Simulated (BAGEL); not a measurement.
# How long does B3LYP take for C2H2AlBr?

C2H2AlBr (SMILES C#[C][AlH][Br]) has 6 atoms, and is taken here as neutral and with spin multiplicity 1. A run at the B3LYP/6-31G* level (82 basis functions) took 14 s in BAGEL, on 1 thread of an Arm Neoverse V2.

Neighbour distances include: Al–Br 2.25 Å, Al–C 1.93 Å, C–C 1.21 Å, Al–H 1.53 Å. Single points, run with BAGEL 1.2.2. Hardware for each run: 1 thread of an Arm Neoverse V2.

| Method | Basis | Energy (hartree) | HOMO–LUMO gap (eV) | Dipole (D) | Wall time | Notes |
| --- | --- | --- | --- | --- | --- | --- |
| HF | cc-pVQZ (297 functions) | −2891.35110 | 11.98 | 1.73 | 15 s | density fitting with qzvpp-jkfit |
| B3LYP | 6-31G* (82 functions) | −2895.54764 | – | 2.29 | 14 s | density fitting; also forces |

No ratio is drawn from the two times, since the runs differ in settings.

The B3LYP/6-31G* run was launched with `BAGEL_NUM_THREADS=1 BAGEL job.json > job.out`.

Each time is the wall time of a single run on a shared host, where other jobs can slow it. The results hold for the settings shown, and need not be converged.
